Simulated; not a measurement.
# The cost of calculations on C7H13AlS2

C7H13AlS2 has 23 atoms, and is taken here as neutral and with spin multiplicity 3, which need not be its ground state. A run at the PBE0-D4/def2-TZVP level (406 basis functions) finished in 9.0 s, on one NVIDIA H100 GPU and 2 threads of an AMD EPYC 7R13 (Zen 3).

Neighbour distances include: Al–S 2.35 Å, C–S 1.71 to 1.72 Å, Al–C 1.97 Å, C–C 1.41 to 1.51 Å. Single points, run with an electronic-structure code. Settings: def2-TZVP (406 functions); unrestricted; no search from other starts; density fitting. Hardware for each run: one NVIDIA H100 GPU and 2 threads of an AMD EPYC 7R13 (Zen 3).

| Method | Energy (hartree) | Wall time | Notes |
| --- | --- | --- | --- |
| PBE-D4 | −1312.68787 | 6.0 s | started from an earlier run |
| r²SCAN-D4 | −1313.27950 | 8.5 s | started from an earlier run |
| PBE0-D4 | −1312.80480 | 9.0 s |  |

No ratio to PBE-D4 is drawn for r²SCAN-D4 or PBE0-D4, because of different settings or a start from an earlier run.

The PBE0-D4 run was launched with `dft run in.yaml --threads 2 --pin off --events-out ev --progress --plain --max-ram 32768MiB --backend cuda --devices 0, --max-vram 18GiB`.

Each time is the wall time of a single run on a host shared with other jobs, which makes it rough. Other jobs may have used the GPU too. The program was a development build of December 2026, and later builds may differ in speed. The results hold for the settings shown, and need not be converged.
